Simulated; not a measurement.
# Timings for InGeNH2F2: HF and r²SCAN

InGeNH2F2 has 7 atoms, and is taken here as neutral and with spin multiplicity 1. A run at the r²SCAN-D4/def2-SVP level (110 basis functions) needed 2.8 s, on 2 threads of an Arm Neoverse V2. Every run below took under ten seconds.

Neighbour distances: In–N 2.64 Å, Ge–F 2.02 Å, Ge–N 1.97 Å, N–H 1.02 Å. Single points, computed with an electronic-structure code. Each one ran with 2 threads of an Arm Neoverse V2.

| Method | Basis | Energy (hartree) | HOMO–LUMO gap (eV) | Wall time | Notes |
| --- | --- | --- | --- | --- | --- |
| r²SCAN-D4 | def2-SVP (110 functions) | −2522.41851 | 4.30 | 2.8 s | no search from other starts; core potential |
| HF | STO-3G (62 functions) | −7985.61736 | – | 0.74 s |  |

No ratio is drawn from the two times, since the runs differ in settings.

The r²SCAN-D4/def2-SVP run was launched with `dft run input.yaml --threads 2 --pin off --max-ram 4350MiB --events-out events.jsonl --progress --plain --runs-dir runs`.

Times are wall-clock times, each measured once on a host shared with other jobs, which makes it rough. The times of the program are those of a development build of December 2026. Unless noted, its times include a search for a lower state from other starts. The results hold for the settings shown, and need not be converged.
